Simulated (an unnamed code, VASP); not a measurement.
# The cost of calculations on Pd2Bi

The system is a crystal of composition Pd2Bi. A run at the r²SCAN level (3 atoms, 9×9×9 k mesh) finished in 49 s in the unnamed code, on 1 thread of an Arm Neoverse V2, building on an earlier run.

Starting cell: 3 atoms, space group I4/mmm, edges of 5.095 Å, angles of 138.6°, 138.6° and 59.9°, 19.05 Å³ per atom. Relaxation of cell and atoms, run with VASP 6.6.1. Settings: plane waves to 600 eV with PAW (Bi_d, Pd); an 18×18×18 k mesh; no spin polarisation; PBE. Result: relaxed volume 19.09 Å³/atom, no gap.

Another cell: 3 atoms, space group I4/mmm, edges of 4.204, 4.204 and 5.817 Å, angles of 68.8°, 68.8° and 90°, 29.45 Å³ per atom. Single point with forces, stress, bands on a path, DOS, Bader charges, populations and fields on a grid, computed with the unnamed code. Settings: plane waves to 500 eV with PAW; a 9×9×9 k mesh; no spin polarisation; started from an earlier run. r²SCAN took 49 s on 1 thread of an Arm Neoverse V2. Result: no gap, pressure −15.3 GPa.

The r²SCAN run was launched with `dft run input.yaml --threads 1 --pin off --max-ram 2560MiB --backend cpu --events-out ev --progress --plain --runs-dir out`.

Each time is the wall time of a single run on a host shared with other jobs, which makes it rough. The times of the unnamed code are those of a development build of December 2026. The results hold for the settings shown, and need not be converged.
